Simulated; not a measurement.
# What PBE and r²SCAN cost for ZrAl3B3N

The system is a periodic cell of composition ZrAl3B3N. A run at the r²SCAN level (8 atoms, 10×6×6 k mesh) needed 3.0 min, on 1 thread of an Intel Xeon at 2.5 GHz (Skylake/Cascade Lake). Every run below took under five minutes.

Cell: 8 atoms, space group P1, edges of 3.369, 5.498 and 5.756 Å, angles of 67.6°, 82.8° and 80.3°, 12.12 Å³ per atom. Single points with forces and stress, run with an electronic-structure code. Settings: no spin polarisation. Each one ran with 1 thread of an Intel Xeon at 2.5 GHz (Skylake/Cascade Lake).
- PBE (plane waves to 420 eV with PAW; 6×4×4 mesh): 22 s; no gap, pressure 0.0 GPa, largest force 0.035 eV/Å
- r²SCAN (plane waves to 500 eV with PAW; 10×6×6 mesh): 3.0 min; no gap, pressure −1.5 GPa, largest force 0.222 eV/Å

No ratio is drawn from the two times, since the runs differ in settings.

The r²SCAN run was launched with `dft run input.yaml --threads 1 --pin off --max-ram 2560MiB --backend cpu --events-out ev --progress --plain --runs-dir out`.

Times are wall-clock times, each measured once on a host shared with other jobs, which makes it rough. The times of the program are those of a development build of December 2026. The results hold for the settings shown, and need not be converged.
